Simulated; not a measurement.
# What PBE and CCSD(T) cost for GaSiH4Cl

GaSiH4Cl has 7 atoms, and is taken here with a charge of +1 and with spin multiplicity 2. A run at the CCSD(T)/def2-QZVPP level (349 basis functions) finished in 1.8 min, on one NVIDIA H100 GPU and 2 threads of an AMD EPYC 7R13 (Zen 3). Every run below took under five minutes.

Neighbour distances: Ga–Cl 2.16 Å, Ga–Si 2.40 Å, Ga–H 1.56 Å, Si–H 1.49 Å. Single points, run with an electronic-structure code. Settings: unrestricted.

| Method | Basis | Energy (hartree) | Correlation energy (hartree) | Wall time | Hardware | Notes |
| --- | --- | --- | --- | --- | --- | --- |
| PBE-D4 | def2-TZVPP (188 functions) | −2676.03489 | – | 6.0 s | 2 threads, AMD EPYC 7R13 (Zen 3) |  |
| r²SCAN-D4 | def2-TZVPP (188 functions) | −2676.59514 | – | 10 s | 2 threads, AMD EPYC 7R13 (Zen 3) |  |
| B3LYP-D4 | def2-TZVPP (188 functions) | −2676.76038 | – | 7.0 s | 2 threads, AMD EPYC 7R13 (Zen 3) |  |
| PBE0-D4 | def2-TZVPP (188 functions) | −2676.13317 | – | 6.5 s | 2 threads, AMD EPYC 7R13 (Zen 3) |  |
| ωB97M-V | def2-TZVPP (188 functions) | −2676.48915 | – | 22 s | 2 threads, AMD EPYC 7R13 (Zen 3) |  |
| B2PLYP | def2-TZVPP (188 functions) | −2676.03590 | – | 16 s | 2 threads, AMD EPYC 7R13 (Zen 3) | 19 frozen orbitals |
| CCSD(T) | def2-TZVPP (188 functions) | −2674.32297 | −0.58513 | 18 s | 1 × NVIDIA H100 + 2 threads, AMD EPYC 7R13 (Zen 3) | 19 frozen orbitals |
| CCSD(T) | def2-QZVPP (349 functions) | −2674.64212 | −0.84175 | 1.8 min | 1 × NVIDIA H100 + 2 threads, AMD EPYC 7R13 (Zen 3) | 19 frozen orbitals |

No ratio to PBE-D4/def2-TZVPP is drawn for the higher levels, because of different hardware or settings or searches for a lower state.

The CCSD(T)/def2-QZVPP run was launched with `dft run in.yaml --threads 2 --pin off --events-out ev --progress --plain --max-ram 32768MiB --backend cuda --devices 0, --max-vram 18GiB`.

Each time is the wall time of a single run on a shared host, where other jobs can slow it. Other jobs may have used the GPU too. The times of the program are those of a development build of December 2026. Unless noted, its times include a search for a lower state from other starts. Results belong to these settings; their convergence is not shown here.
